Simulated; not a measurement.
C4H9N at 8 levels of theory: results, times and hardware

C4H9N (SMILES CC1CCN1) has 14 atoms, and is taken here as neutral and with spin multiplicity 1. A run at the CCSD(T)/def2-TZVPP level (281 basis functions) needed 3.8 min, on 4 threads of an Arm Neoverse V2. Every run below took under five minutes.

Neighbour distances: C–N 1.47 to 1.48 Å, C–C 1.51 to 1.54 Å, N–H 1.01 Å, C–H 1.09 to 1.10 Å. Single points, computed with an electronic-structure code. Hardware for each run: 4 threads of an Arm Neoverse V2.

Method     Basis                       Energy (hartree)  Correlation energy (hartree)  HOMO–LUMO gap (eV)  Dipole (D)  Wall time  Notes
PBE-D4     def2-TZVPP (281 functions)  −212.35853        –                             5.32                1.22        2.7 s      also forces
r²SCAN-D4  def2-TZVPP (281 functions)  −212.50676        –                             6.33                1.26        5.5 s      also forces
PBE0-D4    def2-TZVPP (281 functions)  −212.38905        –                             7.56                –           2.8 s
ωB97M-V    def2-TZVPP (281 functions)  −212.52856        –                             11.35               1.31        12 s       also forces
ωB97X-V    def2-TZVPP (281 functions)  −212.57964        –                             11.85               –           8.0 s
B2PLYP     def2-TZVPP (281 functions)  −212.43969        –                             –                   –           6.0 s      5 frozen orbitals
MP2        def2-QZVPP (555 functions)  −212.16514        −0.95559                      –                   –           28 s       5 frozen orbitals
CCSD(T)    def2-TZVPP (281 functions)  −212.18185        −0.98226                      –                   –           3.8 min    5 frozen orbitals

With matching settings and hardware, r²SCAN-D4/def2-TZVPP took about 2.0 times as long as PBE-D4/def2-TZVPP, and ωB97M-V/def2-TZVPP about 4.2 times. No ratio to PBE-D4/def2-TZVPP is drawn for the other higher levels, since the runs differ in settings.

The CCSD(T)/def2-TZVPP run was launched with:
    dft run in.yaml --threads 4 --pin off --events-out ev --progress --plain --max-ram 10444MiB

Times are wall-clock times, each measured once on a shared host, where other jobs can slow it. The program was a development build of December 2026, and later builds may differ in speed. Unless noted, its times include a search for a lower state from other starts. The results hold for the settings shown, and need not be converged.
